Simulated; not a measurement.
# The cost of calculations on CH5AlBNO

CH5AlBNO has 10 atoms, and is taken here with a charge of −1 and with spin multiplicity 2. A run at the MP2/pcseg-2 level (224 basis functions) finished in 44 s, on 2 threads of an Arm Neoverse V1. Every run below took under a minute.

Neighbour distances include: Al–O 1.72 Å, Al–C 1.90 Å, Al–B 2.12 Å, C–O 1.47 Å. Single point with forces, run with an electronic-structure code. Settings: pcseg-2 (224 functions); unrestricted. MP2 (9 frozen orbitals) took 44 s on 2 threads of an Arm Neoverse V1. Result: energy −437.52282 hartree, correlation energy −0.79438 hartree.

Another geometry was used too. Neighbour distances include: Al–O 1.74 Å, Al–C 1.85 Å, Al–B 2.13 Å, C–O 1.48 Å. The geometry need not be a minimum. Single point, computed with an electronic-structure code. Settings: 6-31G (59 functions); restricted open-shell; no search from other starts; density fitting. BHLYP-D4 took 0.70 s on 2 threads of an Arm Neoverse V1. Result: energy −438.13307 hartree.

The MP2/pcseg-2 run was launched with `dft run in.yaml --threads 2 --pin off --events-out ev --progress --plain --max-ram 4352MiB`.

Each time is the wall time of a single run on a host shared with other jobs, which makes it rough. The times of the program are those of a development build of December 2026. Unless noted, its times include a search for a lower state from other starts. The results hold for the settings shown, and need not be converged.
